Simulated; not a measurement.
# CH4Al2: results and run times by method

CH4Al2 (SMILES [CH2]1[AlH][AlH]1) has 7 atoms, and is taken here as neutral and with spin multiplicity 1. A run at the CCSD(T)/def2-TZVPP level (171 basis functions) took 16 s, on 2 threads of an Arm Neoverse V1.

Neighbour distances: Al–Al 2.44 Å, Al–C 1.96 Å, Al–H 1.59 Å, C–H 1.09 to 1.13 Å. Single points, computed with an electronic-structure code. Each one ran with 2 threads of an Arm Neoverse V1.

| Method | Basis | Energy (hartree) | Correlation energy (hartree) | HOMO–LUMO gap (eV) | Dipole (D) | Wall time | Notes |
| --- | --- | --- | --- | --- | --- | --- | --- |
| LDA | def2-TZVPP (171 functions) | −522.83014 | – | 1.88 | – | 1.1 s |  |
| revPBE-D4 | def2-TZVPP (171 functions) | −525.22264 | – | 2.03 | – | 1.8 s |  |
| B97M-V | def2-TZVPP (171 functions) | −525.21765 | – | 2.26 | – | 8.0 s |  |
| r²SCAN-D4 | def2-TZVPP (171 functions) | −525.24418 | – | 2.33 | 0.41 | 4.5 s | also forces |
| HSE06-D4 | def2-TZVPP (171 functions) | −525.03328 | – | 2.86 | – | 2.6 s |  |
| PBE0-D4 | def2-TZVPP (171 functions) | −525.04820 | – | 3.61 | – | 2.4 s |  |
| ωB97X-V | def2-TZVPP (171 functions) | −525.22882 | – | 7.58 | – | 7.0 s |  |
| B2PLYP | def2-TZVPP (171 functions) | −525.04810 | – | – | – | 4.2 s | 11 frozen orbitals |
| MP2 | def2-QZVPP (317 functions) | −524.34372 | −0.34755 | – | – | 12 s | 11 frozen orbitals |
| RPA@PBE | def2-TZVPP (171 functions) | −524.55195 | −0.60942 | – | – | 3.8 s | 11 frozen orbitals |
| CCSD(T) | def2-TZVPP (171 functions) | −524.35761 | −0.37701 | – | – | 16 s | 11 frozen orbitals |

At the same numerical settings on the same kind of machine, B2PLYP/def2-TZVPP took about 3.8 times as long as LDA/def2-TZVPP, RPA@PBE/def2-TZVPP about 3.4 times and CCSD(T)/def2-TZVPP about 14 times. No ratio to LDA/def2-TZVPP is drawn for r²SCAN-D4/def2-TZVPP or MP2/def2-QZVPP, since the runs differ in settings.

The CCSD(T)/def2-TZVPP run was launched with `dft run in.yaml --threads 2 --pin off --events-out ev --progress --plain --max-ram 4352MiB`.

Times are wall-clock times, each measured once on a shared host, where other jobs can slow it. The times of the program are those of a development build of December 2026. Unless noted, its times include a search for a lower state from other starts. Results belong to these settings; their convergence is not shown here.
